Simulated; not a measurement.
# How long does r²SCAN take for GaB2SiH4Cl?

GaB2SiH4Cl has 9 atoms, and is taken here as neutral and with spin multiplicity 1. A run at the r²SCAN-D4/def2-SVP level (116 basis functions) took 2.5 s, on 2 threads of an Intel Xeon Platinum 8259CL (Cascade Lake). Every run below took under ten seconds.

Neighbour distances include: Ga–Cl 2.35 Å, B–Cl 1.97 Å, B–Si 1.86 Å, B–B 1.58 Å. Single points, run with an electronic-structure code. Each one ran with 2 threads of an Intel Xeon Platinum 8259CL (Cascade Lake).

| Method | Basis | Energy (hartree) | HOMO–LUMO gap (eV) | Wall time | Notes |
| --- | --- | --- | --- | --- | --- |
| r²SCAN-D4 | def2-SVP (116 functions) | −2725.99671 | 2.04 | 2.5 s | no search from other starts |
| HF | STO-3G (50 functions) | −2691.99868 | – | 2.0 s |  |

No cost ratio is given, since the runs differ in settings.

The r²SCAN-D4/def2-SVP run was launched with `dft run input.yaml --threads 2 --pin off --max-ram 4350MiB --events-out events.jsonl --progress --plain --runs-dir runs`.

Times are wall-clock times, each measured once on a shared host, where other jobs can slow it. The times of the program are those of a development build of December 2026. Unless noted, its times include a search for a lower state from other starts. The results hold for the settings shown, and need not be converged.
